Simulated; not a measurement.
How long does r²SCAN take for Eu2Cu4GeSi3?

The system is a crystal of composition Eu2Cu4GeSi3. A relaxation of cell and atoms at the r²SCAN level (10 atoms, 8×8×4 k mesh) needed 9.1 min, on 8 threads of an Intel Xeon Platinum 8259CL (Cascade Lake).

Starting cell: 10 atoms, space group P4mm, edges of 4.155, 4.155 and 9.942 Å, angles of 90°, 17.17 Å³ per atom. Relaxations of cell and atoms, run with an electronic-structure code. Further output: populations and fields on a grid. Settings: an 8×8×4 k mesh; spin-polarised. Each one ran with 8 threads of an Intel Xeon Platinum 8259CL (Cascade Lake).

Method  Basis        Relaxed volume (Å³/atom)  Gap (eV)  Net moment (μB)  Wall time
PBEsol  PAW, 420 eV  16.18                     none      13.43            3.8 min
r²SCAN  PAW, 500 eV  16.72                     none      13.58            9.1 min

No cost ratio is given, since the runs differ in settings.

The r²SCAN run was launched with:
    dft run input.yaml --threads 8 --pin off --max-ram 14336MiB --backend cpu --events-out ev --progress --plain --runs-dir out

Times are wall-clock times, each measured once on a host shared with other jobs, which makes it rough. The program was a development build of December 2026, and later builds may differ in speed. Some runs may not have reached the lowest state. Results belong to these settings; their convergence is not shown here.
